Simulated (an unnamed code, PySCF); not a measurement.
# C2H3F at 6 levels of theory: results, times and hardware

C2H3F (SMILES [CH2-][CH]F) has 6 atoms, and is taken here with a charge of −1 and with spin multiplicity 2. A run at the CCSD(T)/def2-SVPD level (87 basis functions) finished in 28 s in the unnamed code, on 2 threads of an AMD EPYC (Zen 3).

Neighbour distances: C–F 1.46 Å, C–C 1.41 Å, C–H 1.10 Å. Single points, run with the unnamed code. Settings: unrestricted. Hardware for each run: 2 threads of an AMD EPYC (Zen 3).

| Method | Basis | Energy (hartree) | Correlation energy (hartree) | Wall time | Notes |
| --- | --- | --- | --- | --- | --- |
| PBE0 | def2-TZVPD (141 functions) | −177.64894 | – | 7.2 s | also forces |
| MP2 | def2-TZVPPD (165 functions) | −177.47268 | −0.59718 | 13 s | 3 frozen orbitals |
| CCSD(T) | def2-SVPD (87 functions) | −177.20194 | −0.53132 | 28 s | 3 frozen orbitals |

No ratio to PBE0/def2-TZVPD is drawn for MP2/def2-TZVPPD or CCSD(T)/def2-SVPD, since the runs differ in settings. The highest filled level lies above zero in at least one run, where the extra charge is then held only by the finite basis.

Another geometry was used too. Neighbour distances: C–F 1.34 Å, C–C 1.33 Å, C–H 1.09 Å. Single points, run with PySCF 2.14.0 (with in-house routines). Settings: ma-def2-TZVP (123 functions); unrestricted; density fitting. Each run used 1 thread of an Arm Neoverse V1.

| Method | Energy (hartree) |
| --- | --- |
| BP86-D3(BJ) | −177.87163 |
| PBE0-D3(BJ) | −177.67217 |

The highest filled level lies above zero in at least one run, where the extra charge is then held only by the finite basis.

Another geometry was used too. Neighbour distances: C–F 1.47 Å, C–C 1.44 Å, C–H 1.09 to 1.11 Å. Single point, run with the unnamed code. Settings: def2-SVPD (87 functions); unrestricted; no search from other starts. r²SCAN-D4 took 2.6 s on 2 threads of an AMD EPYC (Zen 3). Result: energy −177.54909 hartree.

The CCSD(T)/def2-SVPD run was launched with `dft run input.yaml --threads 2 --pin off --max-ram 4350MiB --events-out events.jsonl --progress --plain --runs-dir runs`.

Times are wall-clock times, each measured once on a shared host, where other jobs can slow it. The unnamed code was a development build of December 2026, and later builds may differ in speed. Unless noted, its times include a search for a lower state from other starts. The results hold for the settings shown, and need not be converged.
